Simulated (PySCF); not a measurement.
# The cost of calculations on C2HKNS

C2HKNS has 6 atoms, and is taken here with a charge of +1 and with spin multiplicity 1. A run at the HSE06/ma-def2-SVP level (109 basis functions) needed 6.3 s in PySCF, on 1 thread of an Arm Neoverse V1. Every run below took under ten seconds.

Neighbour distances include: K–N 2.69 Å, C–S 1.61 Å, C–N 1.16 Å, C–C 1.43 Å. Single points, run with PySCF 2.14.0 (with in-house routines). Settings: density fitting. Hardware for each run: 1 thread of an Arm Neoverse V1.

| Method | Basis | Energy (hartree) | HOMO–LUMO gap (eV) | Wall time |
| --- | --- | --- | --- | --- |
| HSE06 | ma-def2-SVP (109 functions) | −1128.76807 | 2.75 | 6.3 s |
| ωB97X-D3(BJ) | def2-TZVP (169 functions) | −1129.59273 | 8.19 | 6.2 s |

No ratio is drawn from the two times, since the runs differ in settings.

Times are wall-clock times, each measured once on a host shared with other jobs, which makes it rough. Results belong to these settings; their convergence is not shown here.
